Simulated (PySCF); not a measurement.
# Timings for SmI4: M06-L and TPSSh

SmI4 has 5 atoms, and is taken here with a charge of −1 and with spin multiplicity 1. A run at the TPSSh level (137 basis functions) needed 8.7 s in PySCF, on 4 threads of an Arm Neoverse V2, building on an earlier run.

Neighbour distances: Sm–I 2.96 Å. Single points with forces, run with PySCF 2.14.0. Settings: Sm lcecp-1-SVP with ECP51, I def2-SVP with ECP28 (137 functions); density fitting; 5 f electrons in the core, outside the multiplicity; started from an earlier run. Each run used 4 threads of an Arm Neoverse V2.

| Method | Energy (hartree) | HOMO–LUMO gap (eV) | Wall time |
| --- | --- | --- | --- |
| M06-L | −1226.61717 | 4.54 | 7.7 s |
| TPSSh | −1225.58781 | 5.09 | 8.7 s |

No ratio is drawn from the two times, because of a start from an earlier run.

The TPSSh run was launched with `OMP_NUM_THREADS=4 python run.py`.

Times are wall-clock times, each measured once on a shared host, where other jobs can slow it. Results belong to these settings; their convergence is not shown here.
